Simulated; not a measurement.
# C3H4FN: results and run times by method

C3H4FN (SMILES NC=C=CF) has 9 atoms, and is taken here as neutral and with spin multiplicity 1. A run at the CCSD(T)/def2-TZVPP level (211 basis functions) needed 2.1 min, on 2 threads of an Arm Neoverse V1. Every run below took under five minutes.

Neighbour distances include: C–F 1.35 Å, C–N 1.38 Å, C–C 1.29 to 1.31 Å, N–H 1.01 Å. Single points, computed with an electronic-structure code. Each run used 2 threads of an Arm Neoverse V1.

| Method | Basis | Energy (hartree) | Correlation energy (hartree) | HOMO–LUMO gap (eV) | Dipole (D) | Wall time | Notes |
| --- | --- | --- | --- | --- | --- | --- | --- |
| LDA | def2-TZVPP (211 functions) | −269.20654 | – | 4.50 | – | 1.4 s |  |
| BLYP-D4 | def2-TZVPP (211 functions) | −271.30669 | – | 4.48 | – | 2.4 s |  |
| B97M-V | def2-TZVPP (211 functions) | −271.31544 | – | 5.05 | – | 9.5 s |  |
| r²SCAN-D4 | def2-TZVPP (211 functions) | −271.21799 | – | 5.01 | 2.84 | 4.5 s | also forces |
| HSE06-D4 | def2-TZVPP (211 functions) | −271.04851 | – | 5.88 | – | 3.2 s |  |
| PBE0-D4 | def2-TZVPP (211 functions) | −271.06196 | – | 6.65 | – | 2.9 s |  |
| ωB97X-V | def2-TZVPP (211 functions) | −271.26648 | – | 11.03 | – | 8.5 s |  |
| B2PLYP | def2-TZVPP (211 functions) | −271.15773 | – | – | – | 6.0 s | 5 frozen orbitals |
| MP2 | def2-QZVPP (405 functions) | −270.85721 | −0.99425 | – | – | 23 s | 5 frozen orbitals |
| RPA@PBE | def2-TZVPP (211 functions) | −271.24900 | −1.45387 | – | – | 6.0 s | 5 frozen orbitals |
| CCSD(T) | def2-TZVPP (211 functions) | −270.83992 | −0.98902 | – | – | 2.1 min | 5 frozen orbitals |

With matching settings and hardware, B2PLYP/def2-TZVPP took about 4.5 times as long as LDA/def2-TZVPP, RPA@PBE/def2-TZVPP about 4.5 times and CCSD(T)/def2-TZVPP about 93 times. No ratio to LDA/def2-TZVPP is drawn for r²SCAN-D4/def2-TZVPP or MP2/def2-QZVPP, since the runs differ in settings.

The CCSD(T)/def2-TZVPP run was launched with `dft run in.yaml --threads 2 --pin off --events-out ev --progress --plain --max-ram 4352MiB`.

Each time is the wall time of a single run on a shared host, where other jobs can slow it. The times of the program are those of a development build of December 2026. Unless noted, its times include a search for a lower state from other starts. Results belong to these settings; their convergence is not shown here.
